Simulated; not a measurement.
# Hg2As3Br at 2 levels of theory: results, times and hardware

The system is a crystal of composition Hg2As3Br. A relaxation of cell and atoms at the r²SCAN+rVV10 level (6 atoms, 6×6×6 k mesh) took 3.3 min, on 2 threads of an AMD EPYC 7R43 (Zen 3).

Starting cell: 6 atoms, space group R-3m, edges of 5.651 Å, angles of 61.8°, 22.14 Å³ per atom. Relaxation of cell and atoms, computed with an electronic-structure code. Further output: fields on a grid. Settings: plane waves to 500 eV with PAW; a 6×6×6 k mesh; no spin polarisation. r²SCAN+rVV10 took 3.3 min on 2 threads of an AMD EPYC 7R43 (Zen 3). Result: relaxed volume 23.12 Å³/atom, no gap.

Starting cell: 6 atoms, space group P1, edges of 5.666, 5.678 and 5.728 Å, angles of 62.1°, 61.6° and 61.9°, 22.62 Å³ per atom. Relaxation of cell and atoms, run with an electronic-structure code. Settings: plane waves to 420 eV with PAW; a 4×4×4 k mesh; no spin polarisation. PBEsol took 7.8 min on 2 threads of an AMD EPYC 7R43 (Zen 3). Result: relaxed volume 23.36 Å³/atom, no gap.

The r²SCAN+rVV10 run was launched with `dft run input.yaml --threads 2 --pin off --max-ram 2211MiB --backend cpu --events-out ev --progress --plain --runs-dir out`.

Times are wall-clock times, each measured once on a host shared with other jobs, which makes it rough. The program was a development build of December 2026, and later builds may differ in speed. Results belong to these settings; their convergence is not shown here.
